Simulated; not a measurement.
# How long does PBE0 take for CrOF4?

CrOF4 has 6 atoms, and is taken here with a charge of +1 and with spin multiplicity 2. A run at the PBE0-D4/def2-TZVP level (200 basis functions) finished in 22 s, on 4 threads of an Arm Neoverse V1, building on an earlier run. Every run below took under a minute.

Neighbour distances: Cr–F 1.72 Å, Cr–O 1.52 Å. Single points, computed with an electronic-structure code. Settings: def2-TZVP (200 functions); unrestricted; no search from other starts; started from an earlier run. Each one ran with 4 threads of an Arm Neoverse V1.
- PBE-D4: 4.8 s; energy −1518.26687 hartree
- r²SCAN-D4: 13 s; energy −1518.67844 hartree
- PBE0-D4: 22 s; energy −1518.12520 hartree

No ratio to PBE-D4 is drawn for r²SCAN-D4 or PBE0-D4, because of a start from an earlier run.

The PBE0-D4 run was launched with `dft run in.yaml --threads 4 --pin off --events-out ev --progress --plain --max-ram 3916MiB`.

Each time is the wall time of a single run on a host shared with other jobs, which makes it rough. The program was a development build of December 2026, and later builds may differ in speed. Results belong to these settings; their convergence is not shown here.
